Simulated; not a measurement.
# Timings for C8H11N: HF and r²SCAN

C8H11N (SMILES CNC12C=CC(C=C1)C2) has 20 atoms, and is taken here as neutral and with spin multiplicity 1. A run at the r²SCAN-D4/def2-SVP level (181 basis functions) took 2.2 s, on 4 threads of an AMD EPYC 7R43 (Zen 3). Every run below took under ten seconds.

Neighbour distances: C–N 1.43 to 1.45 Å, C–C 1.32 to 1.56 Å, N–H 1.02 Å, C–H 1.07 to 1.10 Å. Single points, computed with an electronic-structure code. Each one ran with 4 threads of an AMD EPYC 7R43 (Zen 3).
- r²SCAN-D4 (def2-SVP, 181 functions; no search from other starts): 2.2 s; energy −365.65178 hartree
- HF (STO-3G, 56 functions): 0.30 s; energy −359.30914 hartree

No ratio is drawn from the two times, since the runs differ in settings.

The r²SCAN-D4/def2-SVP run was launched with `dft run input.yaml --threads 4 --pin off --max-ram 8700MiB --events-out events.jsonl --progress --plain --runs-dir runs`.

Each time is the wall time of a single run on a shared host, where other jobs can slow it. The program was a development build of December 2026, and later builds may differ in speed. Unless noted, its times include a search for a lower state from other starts. Results belong to these settings; their convergence is not shown here.
